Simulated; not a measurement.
# Timings for C20H18S6: PBE, PBE0 and more

C20H18S6 (SMILES Cc1cc(-c2sc(-c3sc(-c4sc(S)cc4C)cc3C)cc2C)sc1S) has 44 atoms, and is taken here as neutral and with spin multiplicity 1. A run at the PBE0-D4/def2-TZVP level (950 basis functions) took 11 s, on one NVIDIA H100 GPU and 2 threads of an AMD EPYC 7R13 (Zen 3), building on an earlier run. Every run below took under a minute.

Neighbour distances: C–S 1.74 to 1.76 Å, C–C 1.38 to 1.50 Å, S–H 1.36 Å, C–H 1.09 to 1.10 Å. Single points, run with an electronic-structure code. Settings: def2-TZVP (950 functions); no search from other starts; density fitting; started from an earlier run. Each run used one NVIDIA H100 GPU and 2 threads of an AMD EPYC 7R13 (Zen 3).

| Method | Energy (hartree) | HOMO–LUMO gap (eV) | Dipole (D) | Wall time | Notes |
| --- | --- | --- | --- | --- | --- |
| PBE-D4 | −3160.55018 | 1.87 | 0.30 | 8.5 s | also forces |
| r²SCAN-D4 | −3161.90613 | 2.01 | – | 7.5 s |  |
| PBE0-D4 | −3160.79207 | 3.19 | – | 11 s |  |

No ratio to PBE-D4 is drawn for r²SCAN-D4 or PBE0-D4, since the runs differ in settings.

The PBE0-D4 run was launched with `dft run in.yaml --threads 2 --pin off --events-out ev --progress --plain --max-ram 32768MiB --backend cuda --devices 0, --max-vram 18GiB`.

Each time is the wall time of a single run on a shared host, where other jobs can slow it. Other jobs may have used the GPU too. The times of the program are those of a development build of December 2026. Results belong to these settings; their convergence is not shown here.
